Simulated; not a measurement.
# Timings for AlBH4Te: PBE, CCSD(T) and more

AlBH4Te has 7 atoms, and is taken here as neutral and with spin multiplicity 1. A run at the CCSD(T)/def2-TZVPP level (179 basis functions) needed 68 s, on 2 threads of an Arm Neoverse V2. Every run below took under five minutes.

Neighbour distances: B–Te 2.11 Å, Al–B 2.06 Å, Te–H 1.68 to 1.71 Å, Al–H 1.59 Å. Single points, computed with an electronic-structure code. Settings: def2-TZVPP (179 functions); core potential. Hardware for each run: 2 threads of an Arm Neoverse V2.

| Method | Energy (hartree) | Correlation energy (hartree) | HOMO–LUMO gap (eV) | Wall time | Notes |
| --- | --- | --- | --- | --- | --- |
| PBE-D4 | −537.37567 | – | – | 2.4 s |  |
| r²SCAN-D4 | −537.61879 | – | – | 4.9 s |  |
| B3LYP-D4 | −537.69108 | – | – | 2.9 s |  |
| PBE0-D4 | −537.41926 | – | 2.70 | 3.1 s |  |
| ωB97M-V | −537.48060 | – | – | 11 s |  |
| CCSD(T) | −536.46893 | −0.69358 | – | 68 s | 10 frozen orbitals |

With matching settings and hardware, r²SCAN-D4 took about 2.0 times as long as PBE-D4, ωB97M-V about 4.6 times and CCSD(T) about 28 times.

The CCSD(T) run was launched with `dft run in.yaml --threads 2 --pin off --events-out ev --progress --plain --max-ram 4352MiB`.

Each time is the wall time of a single run on a host shared with other jobs, which makes it rough. The program was a development build of December 2026, and later builds may differ in speed. Unless noted, its times include a search for a lower state from other starts. Results belong to these settings; their convergence is not shown here.
